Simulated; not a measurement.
# C3H7LiZn: results and run times by method

C3H7LiZn has 12 atoms, and is taken here as neutral and with spin multiplicity 1. A run at the CCSD(T)/def2-SVP level (117 basis functions) needed 25 s, on 2 threads of an Intel Xeon at 2.7 GHz.

Neighbour distances: Li–Zn 2.54 Å, C–C 1.52 Å, Li–C 2.03 Å, C–H 1.10 to 1.12 Å. Single points, computed with an electronic-structure code. Each one ran with 2 threads of an Intel Xeon at 2.7 GHz.

| Method | Basis | Energy (hartree) | Correlation energy (hartree) | Wall time | Notes |
| --- | --- | --- | --- | --- | --- |
| MP2 | def2-TZVPP (274 functions) | −1904.33786 | −1.42179 | 13 s | 8 frozen orbitals |
| CCSD(T) | def2-SVP (117 functions) | −1903.41472 | −0.87400 | 25 s | 8 frozen orbitals |

No cost ratio is given, since the runs differ in settings.

Another geometry was used too. Neighbour distances: Li–Zn 2.49 Å, C–C 1.53 Å, Li–C 2.00 Å, C–H 1.09 to 1.10 Å. Single point, run with an electronic-structure code. Settings: def2-SVP (117 functions); no search from other starts. r²SCAN-D4 took 3.3 s on 2 threads of an Intel Xeon at 2.7 GHz. Result: energy −1904.94746 hartree.

The CCSD(T)/def2-SVP run was launched with `dft run input.yaml --threads 2 --pin off --max-ram 4350MiB --events-out events.jsonl --progress --plain --runs-dir runs`.

Each time is the wall time of a single run on a shared host, where other jobs can slow it. The program was a development build of December 2026, and later builds may differ in speed. Unless noted, its times include a search for a lower state from other starts. The results hold for the settings shown, and need not be converged.
